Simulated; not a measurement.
# Ba2Tl2O5: results and run times by method

The system is a periodic cell of composition Ba2Tl2O5. A run at the r²SCAN level (36 atoms, 6×2×6 k mesh) needed 4.6 min, on 4 threads of an Arm Neoverse V1. Every run below took under ten minutes.

Starting cell: 36 atoms, space group Pnma, edges of 6.050, 17.258 and 6.264 Å, angles of 90°, 18.17 Å³ per atom. Relaxation of the atoms, run with an electronic-structure code. Further output: populations and field gradients. Settings: plane waves to 420 eV with PAW; a 6×2×6 k mesh; no spin polarisation. PBE took 9.3 min on 4 threads of an Arm Neoverse V1. Result: gap 0.55 eV.

Cell: 36 atoms, space group Pnma, edges of 6.050, 17.258 and 6.264 Å, angles of 90°, 18.17 Å³ per atom. Single point with forces, stress, populations and field gradients, run with an electronic-structure code. Settings: plane waves to 500 eV with PAW; a 6×2×6 k mesh; no spin polarisation. r²SCAN took 4.6 min on 4 threads of an Arm Neoverse V1. Result: gap 0.67 eV, pressure 0.7 GPa, largest force 0.226 eV/Å.

The r²SCAN run was launched with `dft run input.yaml --threads 4 --pin off --max-ram 8192MiB --backend cpu --events-out ev --progress --plain --runs-dir out`.

Times are wall-clock times, each measured once on a shared host, where other jobs can slow it. The times of the program are those of a development build of December 2026. Gaps are read on the k mesh, which can miss the band edges. Results belong to these settings; their convergence is not shown here.
